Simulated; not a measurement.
# What PBE and CCSDT(Q) cost for GaNCl

GaNCl has 3 atoms, and is taken here with a charge of +1 and with spin multiplicity 3, which need not be its ground state. A run at the CCSDT(Q)/cc-pVDZ level (59 basis functions) took 36 s, on 1 thread of an Arm Neoverse V2. Every run below took under a minute.

Neighbour distances: Ga–Cl 2.10 Å, Ga–N 1.76 Å. Single points, run with an electronic-structure code. Hardware for each run: 1 thread of an Arm Neoverse V2.

| Method | Basis | Energy (hartree) | Correlation energy (hartree) | Wall time | Notes |
| --- | --- | --- | --- | --- | --- |
| PBE | cc-pVDZ (59 functions) | −2438.84122 | – | 1.7 s | unrestricted |
| B97M-V | cc-pVDZ (59 functions) | −2438.88602 | – | 7.0 s | unrestricted |
| r²SCAN | cc-pVDZ (59 functions) | −2439.31185 | – | 4.6 s | unrestricted |
| HF | cc-pVDZ (59 functions) | −2436.85651 | – | 1.1 s | unrestricted |
| B3LYP | cc-pVDZ (59 functions) | −2439.44332 | – | 2.4 s | unrestricted |
| PBE0 | cc-pVDZ (59 functions) | −2438.91788 | – | 2.4 s | unrestricted |
| ωB97M-V | cc-pVDZ (59 functions) | −2439.24414 | – | 10 s | unrestricted |
| B2PLYP | cc-pVDZ (59 functions) | −2438.77638 | – | 3.1 s | 20 frozen orbitals; unrestricted |
| MP2 | def2-SVP (64 functions) | −2436.70732 | −0.27277 | 2.7 s | 20 frozen orbitals; restricted open-shell |
| RPA@PBE | cc-pVDZ (59 functions) | −2437.28540 | −0.47885 | 2.8 s | 20 frozen orbitals; unrestricted |
| CCSD(T) | cc-pVDZ (59 functions) | −2437.16392 | −0.30741 | 3.5 s | 20 frozen orbitals; unrestricted |
| CCSDT(Q) | cc-pVDZ (59 functions) | −2437.16610 | −0.30958 | 36 s | 20 frozen orbitals; unrestricted |

No ratio to PBE/cc-pVDZ is drawn for the higher levels, because of different settings or searches for a lower state. CCSDT(Q)/cc-pVDZ lies 2.18 millihartree below CCSD(T)/cc-pVDZ.

The CCSDT(Q)/cc-pVDZ run was launched with `dft run in.yaml --threads 1 --pin off --events-out ev --progress --plain --max-ram 2393MiB`.

Each time is the wall time of a single run on a shared host, where other jobs can slow it. The program was a development build of December 2026, and later builds may differ in speed. Unless noted, its times include a search for a lower state from other starts. The results hold for the settings shown, and need not be converged.
